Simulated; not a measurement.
# The cost of calculations on AlSi71N95

The system is a supercell of composition AlSi71N95. A run at the HSE06 level (167 atoms, 1×1×1 k mesh) finished in 4.0 min, on 8 threads of an AMD EPYC 9R45 (Zen 5).

Cell: 167 atoms, edges of 13.273, 13.273 and 11.705 Å, angles of 90°, 90° and 120°, 10.69 Å³ per atom. Single points with forces, computed with an electronic-structure code. Settings: no spin polarisation. Hardware for each run: 8 threads of an AMD EPYC 9R45 (Zen 5).

| Method | Basis | k mesh | Gap (eV) | Largest force (eV/Å) | Wall time |
| --- | --- | --- | --- | --- | --- |
| PBE | PAW (an earlier set), 420 eV | 1×1×1 shifted | 3.01 | 0.043 | 15 s |
| r²SCAN | PAW (an earlier set), 500 eV | 1×1×1 | 3.25 | 0.329 | 11 s |
| HSE06 | PAW (an earlier set), 420 eV | 1×1×1 | 4.11 | 0.385 | 4.0 min |

No ratio to PBE is drawn for r²SCAN or HSE06, since the runs differ in settings.

The HSE06 run was launched with `dft run input.yaml --threads 8 --pin off --max-ram 19783MiB --backend cpu --events-out ev --progress --plain --runs-dir out`.

Times are wall-clock times, each measured once on a host shared with other jobs, which makes it rough. The program was a development build of December 2026, and later builds may differ in speed. Gaps lie between the cell's highest filled and lowest empty level on the k mesh. The results hold for the settings shown, and need not be converged.
